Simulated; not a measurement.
# How long does HSE06 take for Na8Ta8O23?

The system is a supercell of composition Na8Ta8O23. A run at the HSE06 level (39 atoms, 1×1×1 shifted k mesh) needed 9.8 s, on one NVIDIA GB300 GPU and 8 threads of an Arm Neoverse V2. Every run below took under a minute.

Cell: 39 atoms, edges of 7.890 Å, angles of 90°, 12.60 Å³ per atom. Single point with forces, populations and analysis of states, computed with an electronic-structure code. Settings: plane waves to 420 eV with PAW; a 1×1×1 shifted k mesh; no spin polarisation; symmetry off. HSE06 took 9.8 s on one NVIDIA GB300 GPU and 8 threads of an Arm Neoverse V2. Result: gap 1.43 eV, largest force 0.382 eV/Å.

At one k point in this cell, the results of HSE06 may be off.

Starting cell: 39 atoms, edges of 7.890 Å, angles of 90°, 12.60 Å³ per atom. Its atoms' positions may differ from those above. Relaxation of the atoms, computed with an electronic-structure code. Further output: populations. Settings: plane waves to 420 eV with PAW; a 1×1×1 shifted k mesh; spin-polarised; symmetry off. PBEsol took 18 s on one NVIDIA GB300 GPU and 8 threads of an Arm Neoverse V2. Result: gap 0.72 eV.

The HSE06 run was launched with `dft run in.yaml --threads 8 --pin off --max-ram 118750MiB --runs-dir r --events-out ev --progress --plain --backend cuda --devices 0,`.

Times are wall-clock times, each measured once on a host shared with other jobs, which makes it rough. Other jobs may have used the GPU too. The program was a development build of December 2026, and later builds may differ in speed. With spin, its times can include a search for a lower state. Gaps lie between the cell's highest filled and lowest empty level on the k mesh. The 1×1×1 mesh is coarse, and a denser one would cost more. Some runs may not have reached the lowest state. The results hold for the settings shown, and need not be converged.
